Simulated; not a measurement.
# Timings for ZnGa3N3O: r²SCAN and HSE06

The system is a periodic cell of composition ZnGa3N3O. A run at the HSE06 level (96 atoms, 1×1×1 k mesh) took 60 s, on one NVIDIA H100 GPU and 4 threads of an AMD EPYC 7R13 (Zen 3).

Cell: 96 atoms, space group P1, edges of 9.622, 11.097 and 10.412 Å, angles of 90°, 11.58 Å³ per atom. Single points with forces, populations and analysis of states, run with an electronic-structure code. Settings: a 1×1×1 k mesh; no spin polarisation. Hardware for each run: one NVIDIA H100 GPU and 4 threads of an AMD EPYC 7R13 (Zen 3).
- r²SCAN (plane waves to 500 eV with PAW): 12 s; gap 0.58 eV, largest force 0.257 eV/Å
- HSE06 (plane waves to 420 eV with PAW): 60 s; gap 1.55 eV, largest force 0.379 eV/Å

No ratio is drawn from the two times, since the runs differ in settings.

The HSE06 run was launched with `dft run in.yaml --threads 4 --pin off --max-ram 42750MiB --runs-dir r --events-out ev --progress --plain --backend cuda --devices 0, --max-vram 37GiB`.

Each time is the wall time of a single run on a host shared with other jobs, which makes it rough. Other jobs may have used the GPU too. The program was a development build of December 2026, and later builds may differ in speed. Gaps are read on the k mesh, which can miss the band edges. Results belong to these settings; their convergence is not shown here.
